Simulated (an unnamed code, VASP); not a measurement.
# Timings for LiMo2GaO8: PBE and r²SCAN

The system is a periodic cell of composition LiMo2GaO8. A run at the r²SCAN level (24 atoms, 4×3×3 k mesh) needed 2.6 min in the unnamed code, on 1 thread of an Arm Neoverse V2.

Cell: 24 atoms, space group P-1, edges of 6.830, 7.190 and 7.498 Å, angles of 91.1°, 110.6° and 104.7°, 13.79 Å³ per atom. Single points with forces, stress, populations and field gradients, run with the unnamed code. Settings: a 4×3×3 k mesh; no spin polarisation. Each one ran with 1 thread of an Arm Neoverse V2.
- PBE (plane waves to 420 eV with PAW): 70 s; gap 3.40 eV, pressure −3.7 GPa, largest force 0.970 eV/Å
- r²SCAN (plane waves to 500 eV with PAW): 2.6 min; gap 3.75 eV, pressure −8.5 GPa, largest force 1.490 eV/Å

No ratio is drawn from the two times, since the runs differ in settings. The forces show that the atoms are well away from equilibrium.

The cell is the same as above. Single point with forces, stress and field gradients, run with VASP 6.6.1. Settings: plane waves to 720 eV with PAW (Ga_d, Li_sv, Mo_sv, O); a 4×3×3 k mesh; no spin polarisation. r²SCAN result: gap 3.75 eV, pressure −7.9 GPa, largest force 1.264 eV/Å.

The forces show that the atoms are well away from equilibrium.

The r²SCAN (unnamed code) run was launched with `dft run input.yaml --threads 1 --pin off --max-ram 2560MiB --backend cpu --events-out ev --progress --plain --runs-dir out`.

Times are wall-clock times, each measured once on a shared host, where other jobs can slow it. The unnamed code was a development build of December 2026, and later builds may differ in speed. Gaps are read on the k mesh, which can miss the band edges. Results belong to these settings; their convergence is not shown here.
